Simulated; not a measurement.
# B16P15 at 3 levels of theory: results, times and hardware

The system is a supercell of composition B16P15 with a charge of +2 per cell. A run at the HSE06 level (31 atoms, 1×1×1 shifted k mesh) took 20 s, on 8 threads of an Intel Xeon 6975P-C (Granite Rapids), building on an earlier run. Every run below took under a minute.

Cell: 31 atoms, edges of 7.878 Å, angles of 109.5°, 12.14 Å³ per atom. Single points with forces, run with an electronic-structure code. Settings: a 1×1×1 shifted k mesh; spin-polarised; total moment held. Each run used 8 threads of an Intel Xeon 6975P-C (Granite Rapids).
- PBE (plane waves to 550 eV with PAW (an earlier set)): 2.6 s; gap 0.47 eV, largest force 0.008 eV/Å, net moment 1.00 μB
- r²SCAN (plane waves to 500 eV with PAW (an earlier set)): 5.2 s; gap 0.69 eV, largest force 0.031 eV/Å, net moment 1.00 μB
- HSE06 (plane waves to 420 eV with PAW (an earlier set); started from an earlier run; also populations, field gradients and analysis of states): 20 s; largest force 0.068 eV/Å

No ratio to PBE is drawn for r²SCAN or HSE06, since the runs differ in settings. At one k point in this cell, the results of HSE06 may be off.

The HSE06 run was launched with `dft run input.yaml --threads 8 --pin off --max-ram 19783MiB --backend cpu --events-out ev --progress --plain --runs-dir out`.

Times are wall-clock times, each measured once on a shared host, where other jobs can slow it. The times of the program are those of a development build of December 2026. With spin, its times can include a search for a lower state. Gaps lie between the cell's highest filled and lowest empty level on the k mesh. The 1×1×1 mesh is coarse, and a denser one would cost more. Results belong to these settings; their convergence is not shown here.
